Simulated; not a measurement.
# Timings for Hf3H10O11: PBE, PBE0 and more

Hf3H10O11 has 24 atoms, and is taken here with a charge of −1 and with spin multiplicity 2. A run at the PBE0-D4/def2-TZVP level (521 basis functions) needed 6.5 s, on one NVIDIA H100 GPU and 2 threads of an AMD EPYC 7R13 (Zen 3).

Neighbour distances: Hf–Hf 3.22 Å, Hf–O 1.94 to 2.35 Å, O–H 0.96 to 0.97 Å. Single points, run with an electronic-structure code. Settings: def2-TZVP (521 functions); unrestricted; no search from other starts; density fitting; core potential. Each run used one NVIDIA H100 GPU and 2 threads of an AMD EPYC 7R13 (Zen 3).

| Method | Energy (hartree) | Wall time | Notes |
| --- | --- | --- | --- |
| PBE-D4 | −978.02595 | 7.0 s | started from an earlier run |
| PBE0-D4 | −977.89831 | 6.5 s |  |
| ωB97X-V | −978.44927 | 16 s | started from an earlier run |

No ratio to PBE-D4 is drawn for PBE0-D4 or ωB97X-V, because of different settings or a start from an earlier run. The highest filled level lies above zero in at least one run, where the extra charge is then held only by the finite basis.

The PBE0-D4 run was launched with `dft run in.yaml --threads 2 --pin off --events-out ev --progress --plain --max-ram 22528MiB --backend cuda --devices 0, --max-vram 18GiB`.

Each time is the wall time of a single run on a shared host, where other jobs can slow it. Other jobs may have used the GPU too. The program was a development build of December 2026, and later builds may differ in speed. Results belong to these settings; their convergence is not shown here.
